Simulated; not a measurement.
# The cost of calculations on BSiH4O

BSiH4O (SMILES [BH][SiH2]O) has 7 atoms, and is taken here as neutral and with spin multiplicity 2. A run at the CCSD(T)/def2-TZVPP level (160 basis functions) took 71 s, on 2 threads of an Arm Neoverse V1. Every run below took under five minutes.

Neighbour distances include: Si–O 1.65 Å, B–Si 1.97 Å, Si–H 1.49 Å, O–H 0.96 Å. Single points, run with an electronic-structure code. Settings: def2-TZVPP (160 functions); unrestricted. Each one ran with 2 threads of an Arm Neoverse V1.
- PBE-D4: 3.9 s; energy −391.67543 hartree
- r²SCAN-D4: 9.0 s; energy −391.87354 hartree
- B3LYP-D4: 4.1 s; energy −391.99136 hartree
- PBE0-D4: 4.4 s; energy −391.71415 hartree
- ωB97M-V: 26 s; energy −391.88541 hartree
- CCSD(T) (7 frozen orbitals): 71 s; energy −391.30679 hartree, correlation energy −0.48750 hartree

No ratio to PBE-D4 is drawn for the higher levels, because of different settings or searches for a lower state.

The CCSD(T) run was launched with `dft run in.yaml --threads 2 --pin off --events-out ev --progress --plain --max-ram 4352MiB`.

Each time is the wall time of a single run on a host shared with other jobs, which makes it rough. The program was a development build of December 2026, and later builds may differ in speed. Unless noted, its times include a search for a lower state from other starts. The results hold for the settings shown, and need not be converged.
